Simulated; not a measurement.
# How long does r²SCAN take for C2H7OY?

C2H7OY has 11 atoms, and is taken here as neutral and with spin multiplicity 1. A run at the r²SCAN-D4/def2-SVP level (108 basis functions) took 3.3 s, on 2 threads of an Arm Neoverse V1. Every run below took under ten seconds.

Neighbour distances include: Y–O 2.69 Å, Y–C 2.28 to 2.38 Å, Y–H 1.77 Å, O–H 0.97 Å. Single points, run with an electronic-structure code. Each run used 2 threads of an Arm Neoverse V1.

| Method | Basis | Energy (hartree) | HOMO–LUMO gap (eV) | Wall time | Notes |
| --- | --- | --- | --- | --- | --- |
| r²SCAN-D4 | def2-SVP (108 functions) | −193.55265 | 0.27 | 3.3 s | no search from other starts; core potential |
| HF | STO-3G (49 functions) | −3449.98584 | – | 0.60 s |  |

No ratio is drawn from the two times, since the runs differ in settings.

The r²SCAN-D4/def2-SVP run was launched with `dft run input.yaml --threads 2 --pin off --max-ram 5220MiB --events-out events.jsonl --progress --plain --runs-dir runs`.

Each time is the wall time of a single run on a host shared with other jobs, which makes it rough. The times of the program are those of a development build of December 2026. Unless noted, its times include a search for a lower state from other starts. The results hold for the settings shown, and need not be converged.
